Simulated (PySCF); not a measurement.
# How long does B3LYP take for C5H4BF2N?

C5H4BF2N (SMILES FC(F)c1bnccc1) has 13 atoms, and is taken here as neutral and with spin multiplicity 1. An NMR calculation at the B3LYP/pcSseg-1 level (173 basis functions) finished in 19 s in PySCF, on 1 thread of an Arm Neoverse V1. Every run below took under a minute.

Neighbour distances include: C–F 1.36 to 1.37 Å, C–N 1.32 Å, C–C 1.39 to 1.50 Å, B–N 1.32 Å. NMR calculations, computed with PySCF 2.14.0 (with in-house routines). Settings: pcSseg-1 (173 functions); density fitting. Each run used 1 thread of an Arm Neoverse V1.
- B3LYP (continuum solvent, acetonitrile): 19 s; mean C shielding 44.3 ppm, mean H shielding 24.01 ppm, HOMO–LUMO gap 4.53 eV
- X3LYP (continuum solvent, tetrahydrofuran): 19 s; mean C shielding 44.6 ppm, mean H shielding 24.03 ppm, HOMO–LUMO gap 4.63 eV

No ratio is drawn from the two times, since the runs differ in settings.

Times are wall-clock times, each measured once on a shared host, where other jobs can slow it. Results belong to these settings; their convergence is not shown here.
